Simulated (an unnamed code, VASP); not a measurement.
# What PBE and HSE06 cost for F

The system is a crystal of composition F. A run at the HSE06 level (2 atoms, 1×1×1 k mesh) needed 4.6 s in the unnamed code, on one NVIDIA GB300 GPU and 8 threads of an Arm Neoverse V2.

Cell: 2 atoms, space group Pmmm, edges of 11.000, 11.500 and 12.000 Å, angles of 90°, 759.00 Å³ per atom. Single points with forces and populations, computed with the unnamed code. Settings: a 1×1×1 k mesh; no spin polarisation. Hardware for each run: one NVIDIA GB300 GPU and 8 threads of an Arm Neoverse V2.

| Method | Basis | Gap (eV) | Largest force (eV/Å) | Wall time | Notes |
| --- | --- | --- | --- | --- | --- |
| PBEsol | PAW, 420 eV | 3.73 | 0.003 | 2.5 s | also stress |
| r²SCAN | PAW, 500 eV | 4.73 | 0.090 | 2.9 s |  |
| HSE06 | PAW, 420 eV | 7.16 | 0.851 | 4.6 s |  |

No ratio to PBEsol is drawn for r²SCAN or HSE06, since the runs differ in settings. From PBEsol to HSE06 the gap goes from 3.73 to 7.16 eV.

The cell is the same as above. Single points with forces and stress, run with VASP 6.6.1. Settings: plane waves to 520 eV with PAW (F); a 1×1×1 k mesh; no spin polarisation.

| Method | Largest force (eV/Å) | Hardware | Notes |
| --- | --- | --- | --- |
| PBE | 0.992 | 1 MPI rank, Intel Xeon 6975P-C (Granite Rapids) |  |
| r²SCAN | 0.489 | 1 MPI rank, Intel Xeon Platinum 8375C (Ice Lake) |  |
| HSE06 | 0.354 | 1 MPI rank, Intel Xeon Platinum 8375C (Ice Lake) | also fields on a grid |

Starting cell: 2 atoms, space group Pmmm, edges of 9.000, 9.200 and 10.400 Å, angles of 90°, 430.56 Å³ per atom. Relaxations of the atoms, computed with the unnamed code. Settings: a 1×1×1 k mesh; no spin polarisation. Hardware for each run: 4 threads of an Arm Neoverse V1.

| Method | Basis | Gap (eV) | Wall time | Notes |
| --- | --- | --- | --- | --- |
| PBE | PAW, 420 eV | 3.60 | 2.1 s |  |
| r²SCAN | PAW, 500 eV | 4.77 | 44 s | also fields on a grid |

No cost ratio is given, since the runs differ in settings.

The r²SCAN (unnamed code, relaxation) run was launched with `dft run input.yaml --threads 4 --pin off --max-ram 10240MiB --backend cpu --events-out ev --progress --plain --runs-dir out`.

Times are wall-clock times, each measured once on a host shared with other jobs, which makes it rough. Other jobs may have used the GPU too. The times of the unnamed code are those of a development build of December 2026. Gaps are read on the k mesh, which can miss the band edges. The results hold for the settings shown, and need not be converged.
